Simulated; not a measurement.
# What PBEsol and HSE06 cost for Mg63BSi32

The system is a supercell of composition Mg63BSi32 with a charge of +1 per cell. A run at the HSE06 level (96 atoms, 1×1×1 shifted k mesh) took 38 s, on one NVIDIA GB200 GPU and 8 threads of an Arm Neoverse V2. Every run below took under a minute.

Cell: 96 atoms, edges of 12.649 Å, angles of 90°, 21.08 Å³ per atom. Single point with forces, populations and analysis of states, run with an electronic-structure code. Settings: plane waves to 420 eV with PAW; a 1×1×1 shifted k mesh; no spin polarisation; symmetry off. HSE06 took 38 s on one NVIDIA GB200 GPU and 8 threads of an Arm Neoverse V2. Result: gap 0.76 eV, largest force 0.086 eV/Å.

Starting cell: 96 atoms, edges of 12.649 Å, angles of 90°, 21.08 Å³ per atom. Its atoms' positions may differ from those above. Relaxation of the atoms, run with an electronic-structure code. Further output: populations. Settings: plane waves to 420 eV with PAW; a 1×1×1 shifted k mesh; no spin polarisation; symmetry off. PBEsol took 5.7 s on one NVIDIA GB200 GPU and 8 threads of an Arm Neoverse V2. Result: gap 0.29 eV.

The HSE06 run was launched with `dft run in.yaml --threads 8 --pin off --max-ram 118750MiB --runs-dir r --events-out ev --progress --plain --backend cuda --devices 0, --max-vram 170GiB`.

Each time is the wall time of a single run on a shared host, where other jobs can slow it. Other jobs may have used the GPU too. The program was a development build of December 2026, and later builds may differ in speed. Gaps lie between the cell's highest filled and lowest empty level on the k mesh. Results belong to these settings; their convergence is not shown here.
